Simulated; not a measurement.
CH4AuB: results and run times by method

CH4AuB (SMILES C[BH][Au]) has 7 atoms, and is taken here as neutral and with spin multiplicity 1. A run at the CCSD(T)/def2-TZVP level (126 basis functions) took 93 s, on 1 thread of an AMD EPYC (Zen 3).

Neighbour distances: Au–B 2.00 Å, B–C 1.55 Å, C–H 1.10 to 1.11 Å, B–H 1.21 Å. Single points, computed with an electronic-structure code. Settings: core potential. Each one ran with 1 thread of an AMD EPYC (Zen 3).

Method   Basis                       Energy (hartree)  Correlation energy (hartree)  HOMO–LUMO gap (eV)  Dipole (D)  Wall time  Notes
PBE0     def2-TZVPD (153 functions)  −201.02720        –                             5.19                0.58        14 s       also forces
CCSD(T)  def2-TZVP (126 functions)   −200.41804        −0.73955                      –                   –           93 s       2 frozen orbitals

No ratio is drawn from the two times, since the runs differ in settings.

The CCSD(T)/def2-TZVP run was launched with:
    dft run input.yaml --threads 1 --pin off --max-ram 2610MiB --events-out events.jsonl --progress --plain --runs-dir runs

Each time is the wall time of a single run on a host shared with other jobs, which makes it rough. The times of the program are those of a development build of December 2026. Unless noted, its times include a search for a lower state from other starts. Results belong to these settings; their convergence is not shown here.
